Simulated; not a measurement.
# The cost of calculations on C5H9FSi2

C5H9FSi2 has 17 atoms, and is taken here as neutral and with spin multiplicity 1. A run at the CCSD(T)/def2-SVP level (165 basis functions) took 53 s, on 4 threads of an Arm Neoverse V1. Every run below took under a minute.

Neighbour distances include: Si–Si 2.64 Å, Si–F 1.63 Å, Si–C 1.82 to 1.91 Å, C–C 1.22 to 1.46 Å. Single points, run with an electronic-structure code. Each one ran with 4 threads of an Arm Neoverse V1.

| Method | Basis | Energy (hartree) | Correlation energy (hartree) | HOMO–LUMO gap (eV) | Dipole (D) | Wall time | Notes |
| --- | --- | --- | --- | --- | --- | --- | --- |
| PBE0 | def2-SVPD (243 functions) | −873.84482 | – | 7.37 | 2.62 | 8.7 s | also forces |
| MP2 | def2-TZVPP (396 functions) | −873.36506 | −1.29744 | – | – | 15 s | 16 frozen orbitals |
| CCSD(T) | def2-SVP (165 functions) | −872.65673 | −1.14514 | – | – | 53 s | 16 frozen orbitals |

No ratio to PBE0/def2-SVPD is drawn for MP2/def2-TZVPP or CCSD(T)/def2-SVP, since the runs differ in settings.

Another geometry was used too. Neighbour distances include: Si–Si 2.75 Å, Si–F 1.62 Å, Si–C 1.84 to 1.93 Å, C–C 1.21 to 1.45 Å. Single point, computed with an electronic-structure code. Settings: def2-SVP (165 functions); no search from other starts. r²SCAN-D4 took 2.4 s on 4 threads of an Arm Neoverse V1. Result: energy −874.18226 hartree.

The CCSD(T)/def2-SVP run was launched with `dft run input.yaml --threads 4 --pin off --max-ram 7830MiB --events-out events.jsonl --progress --plain --runs-dir runs`.

Each time is the wall time of a single run on a host shared with other jobs, which makes it rough. The times of the program are those of a development build of December 2026. Unless noted, its times include a search for a lower state from other starts. Results belong to these settings; their convergence is not shown here.
